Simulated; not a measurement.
# TiH3OF3 at 2 levels of theory: results, times and hardware

TiH3OF3 has 8 atoms, and is taken here as neutral and with spin multiplicity 1. A geometry optimisation at the PBE0/def2-SVP level (102 basis functions) finished in 18 s, on 2 threads of an Intel Xeon 6975P-C (Granite Rapids).

Neighbour distances at the start: Ti–F 1.72 to 1.73 Å, Ti–H 1.70 Å, O–H 0.97 to 0.98 Å. No bond of normal length joins TiHF3 and H2O, which come within 1.87 Å. Geometry optimisation, run with an electronic-structure code. Settings: def2-SVP (102 functions). PBE0 took 18 s on 2 threads of an Intel Xeon 6975P-C (Granite Rapids). Result: energy −1225.26094 hartree, dipole 4.60 D.

Neighbour distances at the start: Ti–F 1.74 to 1.75 Å, Ti–H 1.70 Å, O–H 0.98 to 0.99 Å. No bond of normal length joins TiHF3 and H2O, which come within 1.86 Å. Geometry optimisation, run with an electronic-structure code. Settings: def2-SVP (102 functions). PBE-D4 took 20 s on 2 threads of an Arm Neoverse V1. Result: energy −1225.26998 hartree, dipole 3.96 D.

The PBE0 run was launched with `dft run input.yaml --threads 2 --pin off --max-ram 3072MiB --backend cpu --events-out ev --progress --plain --runs-dir out`.

Times are wall-clock times, each measured once on a shared host, where other jobs can slow it. The program was a development build of December 2026, and later builds may differ in speed. Unless noted, its times include a search for a lower state from other starts. Results belong to these settings; their convergence is not shown here.
